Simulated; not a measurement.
# Timings for Zn23SnO24: PBE and r²SCAN

The system is a supercell of composition Zn23SnO24. A run at the r²SCAN level (48 atoms, 3×2×2 k mesh) took 57 s, on 4 threads of an Intel Xeon 6975P-C (Granite Rapids).

Starting cell: 48 atoms, edges of 6.499, 9.748 and 10.411 Å, angles of 90°, 90° and 120°, 11.90 Å³ per atom. Relaxation of the atoms, computed with an electronic-structure code. Further output: populations and field gradients. Settings: plane waves to 420 eV with PAW; a 3×2×2 k mesh; no spin polarisation. PBE took 2.0 min on 4 threads of an Intel Xeon 6975P-C (Granite Rapids). Result: gap 0.48 eV.

Cell: 48 atoms, edges of 6.499, 9.748 and 10.411 Å, angles of 90°, 90° and 120°, 11.90 Å³ per atom. Its atoms' positions may differ from those above. Single point with forces, stress, populations and field gradients, run with an electronic-structure code. Settings: plane waves to 500 eV with PAW; a 3×2×2 k mesh; no spin polarisation. r²SCAN took 57 s on 4 threads of an Intel Xeon 6975P-C (Granite Rapids). Result: gap 0.64 eV, pressure 1.7 GPa, largest force 0.104 eV/Å.

The r²SCAN run was launched with `dft run input.yaml --threads 4 --pin off --max-ram 8192MiB --backend cpu --events-out ev --progress --plain --runs-dir out`.

Each time is the wall time of a single run on a shared host, where other jobs can slow it. The times of the program are those of a development build of December 2026. Gaps lie between the cell's highest filled and lowest empty level on the k mesh. The results hold for the settings shown, and need not be converged.
